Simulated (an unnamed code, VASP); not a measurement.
# FeSb at 2 levels of theory: results, times and hardware

The system is a crystal of composition FeSb. A run at the r²SCAN level (2 atoms, 12×12×12 k mesh) needed 4.5 min in VASP, with 1 MPI rank on an AMD EPYC (Zen 5).

Cell: 2 atoms, space group Fm-3m, edges of 3.794 Å, angles of 60°, 19.31 Å³ per atom. Single points with populations, computed with VASP 6.6.1. Settings: spin-polarised. Each run used 1 MPI rank on an AMD EPYC (Zen 5).
- PBE (plane waves to 600 eV with PAW (Fe, Sb); 6×6×6 mesh): 26 s; no gap, pressure 0.0 GPa, net moment 2.50 μB
- r²SCAN (plane waves to 660 eV with PAW (Fe, Sb); 12×12×12 mesh): 4.5 min; no gap, pressure 3.5 GPa, net moment 2.98 μB

No ratio is drawn from the two times, since the runs differ in settings. The time of r²SCAN includes a first step with PBE, which took 55 s.

Starting cell: 2 atoms, space group Fm-3m, edges of 3.912 Å, angles of 60°, 21.17 Å³ per atom. Relaxation of the atoms, run with the unnamed code. Further output: DOS, Bader charges, populations and fields on a grid. Settings: plane waves to 500 eV with PAW; a 7×7×7 k mesh; spin-polarised; symmetry off; started from an earlier run. r²SCAN result: no gap, net moment 2.85 μB.

Each step of the r²SCAN (VASP) run was launched with `mpirun -np 1 vasp_std > vasp.out`.

Each time is the wall time of a single run on a host shared with other jobs, which makes it rough. Results belong to these settings; their convergence is not shown here.
